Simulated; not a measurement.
# What r²SCAN and CCSD(T) cost for C4H5FOSi

C4H5FOSi (SMILES OC1=CC=C[SiH]1F) has 12 atoms, and is taken here as neutral and with spin multiplicity 1. A run at the CCSD(T)/def2-SVP level (127 basis functions) finished in 63 s, on 2 threads of an AMD EPYC (Zen 3). Every run below took under five minutes.

Neighbour distances include: Si–F 1.65 Å, Si–C 1.85 to 1.91 Å, C–O 1.36 Å, C–C 1.37 to 1.48 Å. Single points, run with an electronic-structure code. Hardware for each run: 2 threads of an AMD EPYC (Zen 3).
- MP2 (def2-TZVPP, 298 functions; 11 frozen orbitals): 30 s; energy −619.01167 hartree, correlation energy −1.22826 hartree
- CCSD(T) (def2-SVP, 127 functions; 11 frozen orbitals): 63 s; energy −618.34102 hartree, correlation energy −1.05726 hartree

No ratio is drawn from the two times, since the runs differ in settings.

Another geometry was used too. Neighbour distances include: Si–F 1.62 Å, Si–C 1.87 to 1.91 Å, C–O 1.36 Å, C–C 1.34 to 1.45 Å. Single point, computed with an electronic-structure code. Settings: def2-SVP (127 functions); no search from other starts. r²SCAN-D4 took 5.7 s on 2 threads of an AMD EPYC (Zen 3). Result: energy −619.46963 hartree, HOMO–LUMO gap 2.76 eV.

The CCSD(T)/def2-SVP run was launched with `dft run input.yaml --threads 2 --pin off --max-ram 5220MiB --events-out events.jsonl --progress --plain --runs-dir runs`.

Each time is the wall time of a single run on a host shared with other jobs, which makes it rough. The times of the program are those of a development build of December 2026. Unless noted, its times include a search for a lower state from other starts. Results belong to these settings; their convergence is not shown here.
